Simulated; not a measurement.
# Timings for CH3NSiZn: HF and r²SCAN

CH3NSiZn has 7 atoms, and is taken here as neutral and with spin multiplicity 1. A run at the r²SCAN-D4/def2-SVP level (92 basis functions) finished in 1.9 s, on 2 threads of an Arm Neoverse V1.

Neighbour distances include: Zn–Si 2.42 Å, Si–N 1.63 Å, Si–C 1.78 Å, N–H 1.01 Å. Single points, run with an electronic-structure code. Hardware for each run: 2 threads of an Arm Neoverse V1.

| Method | Basis | Energy (hartree) | Wall time | Notes |
| --- | --- | --- | --- | --- |
| r²SCAN-D4 | def2-SVP (92 functions) | −2162.91780 | 1.9 s | no search from other starts |
| HF | STO-3G (40 functions) | −2135.50637 | 0.91 s |  |

No ratio is drawn from the two times, since the runs differ in settings.

The r²SCAN-D4/def2-SVP run was launched with `dft run input.yaml --threads 2 --pin off --max-ram 4350MiB --events-out events.jsonl --progress --plain --runs-dir runs`.

Times are wall-clock times, each measured once on a shared host, where other jobs can slow it. The program was a development build of December 2026, and later builds may differ in speed. Unless noted, its times include a search for a lower state from other starts. Results belong to these settings; their convergence is not shown here.
